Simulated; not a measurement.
# CrN2H4: results and run times by method

CrN2H4 has 7 atoms, and is taken here as neutral and with spin multiplicity 5, which need not be its ground state. A run at the CCSD(T)/def2-TZVPP level (182 basis functions) took 6.7 min, on 2 threads of an Intel Xeon Platinum 8375C (Ice Lake), building on an earlier run. Every run below took under ten minutes.

Neighbour distances: Cr–N 1.87 Å, N–H 1.01 Å. Single points, computed with an electronic-structure code. Settings: unrestricted; no search from other starts; started from an earlier run. Each run used 2 threads of an Intel Xeon Platinum 8375C (Ice Lake).

| Method | Basis | Energy (hartree) | Correlation energy (hartree) | Dipole (D) | Wall time | Notes |
| --- | --- | --- | --- | --- | --- | --- |
| LDA | def2-TZVP (131 functions) | −1153.29167 | – | – | 1.2 s |  |
| PBE-D4 | def2-TZVP (131 functions) | −1156.10150 | – | – | 3.3 s |  |
| B97M-V | def2-TZVP (131 functions) | −1156.18643 | – | – | 11 s |  |
| r²SCAN-D4 | def2-TZVP (131 functions) | −1156.37748 | – | 0.59 | 8.0 s | also forces |
| HF | def2-TZVP (131 functions) | −1154.62218 | – | – | 2.8 s |  |
| B3LYP-D4 | def2-TZVP (131 functions) | −1156.48847 | – | – | 5.5 s |  |
| HSE06-D4 | def2-TZVP (131 functions) | −1156.10252 | – | – | 3.8 s |  |
| ωB97M-V | def2-TZVP (131 functions) | −1156.32784 | – | – | 34 s |  |
| PBE-QIDH | def2-TZVP (131 functions) | −1155.93531 | – | – | 8.0 s | 7 frozen orbitals |
| MP2 | def2-TZVP (131 functions) | −1155.41106 | −0.78887 | – | 2.9 s | 7 frozen orbitals |
| RPA@PBE | def2-TZVP (131 functions) | −1155.80812 | −1.27831 | – | 4.0 s | 7 frozen orbitals |
| CCSD(T) | def2-TZVPP (182 functions) | −1155.57087 | −0.94180 | – | 6.7 min | 7 frozen orbitals |

No ratio to PBE-D4/def2-TZVP is drawn for the higher levels, because of different settings or a start from an earlier run.

The CCSD(T)/def2-TZVPP run was launched with `dft run in.yaml --threads 2 --pin off --events-out ev --progress --plain --max-ram 4352MiB`.

Each time is the wall time of a single run on a host shared with other jobs, which makes it rough. The program was a development build of December 2026, and later builds may differ in speed. Results belong to these settings; their convergence is not shown here.
